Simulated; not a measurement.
# The cost of calculations on CaCuSi

The system is a crystal of composition CaCuSi. A run at the r²SCAN level (3 atoms, 12×12×10 k mesh) finished in 2.3 min, on 1 thread of an Arm Neoverse V2.

Cell: 3 atoms, space group P-6m2, edges of 4.074, 4.074 and 4.230 Å, angles of 90°, 90° and 120°, 20.27 Å³ per atom. Single points with forces, stress, bands on a path, DOS, Bader charges and populations, computed with an electronic-structure code. Settings: a 12×12×10 k mesh; no spin polarisation. Each one ran with 1 thread of an Arm Neoverse V2.
- LDA (plane waves to 420 eV with PAW): 72 s; no gap, pressure −5.2 GPa
- PBE (plane waves to 420 eV with PAW; also fields on a grid): 74 s; no gap, pressure 0.0 GPa
- r²SCAN (plane waves to 500 eV with PAW; also fields on a grid): 2.3 min; no gap, pressure −1.2 GPa

No ratio to PBE is drawn for r²SCAN, since the runs differ in settings.

The r²SCAN run was launched with `dft run input.yaml --threads 1 --pin off --max-ram 2560MiB --backend cpu --events-out ev --progress --plain --runs-dir out`.

Times are wall-clock times, each measured once on a shared host, where other jobs can slow it. The program was a development build of December 2026, and later builds may differ in speed. Results belong to these settings; their convergence is not shown here.
